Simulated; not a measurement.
What PBE and CCSD(T) cost for InHO2

InHO2 has 4 atoms, and is taken here as neutral and with spin multiplicity 1. A run at the CCSD(T)/def2-SVP level (59 basis functions) needed 33 s, on 1 thread of an AMD EPYC 7R13 (Zen 3). Every run below took under a minute.

Neighbour distances: In–O 2.00 Å, In–H 1.69 Å. Single points, computed with an electronic-structure code. Settings: def2-SVP (59 functions); unrestricted; core potential. Each run used 1 thread of an AMD EPYC 7R13 (Zen 3).

Method   Energy (hartree)  Correlation energy (hartree)  Dipole (D)  Wall time  Notes
BLYP     −340.83447        –                             –           17 s
PBE      −340.73639        –                             –           18 s
r²SCAN   −340.89358        –                             2.57        43 s       also forces
HF       −339.28885        –                             –           3.2 s
B3LYP    −340.95943        –                             –           17 s
PBE0     −340.73257        –                             2.65        12 s       also forces
ωB97M-V  −340.79236        –                             2.68        30 s       also forces
B2PLYP   −340.48047        –                             –           12 s       11 frozen orbitals
RPA@PBE  −339.82338        −0.60383                      –           26 s       11 frozen orbitals
CCSD(T)  −339.66413        −0.37528                      –           33 s       11 frozen orbitals; also forces

No ratio to PBE is drawn for the higher levels, because of different settings or searches for a lower state. ⟨S²⟩ of the unrestricted determinant reaches 1.02, against 0.00 for a pure spin state.

The CCSD(T) run was launched with:
    dft run in.yaml --threads 1 --pin off --events-out ev --progress --plain --max-ram 2560MiB --backend cpu

Each time is the wall time of a single run on a shared host, where other jobs can slow it. The times of the program are those of a development build of December 2026. Unless noted, its times include a search for a lower state from other starts. Results belong to these settings; their convergence is not shown here.
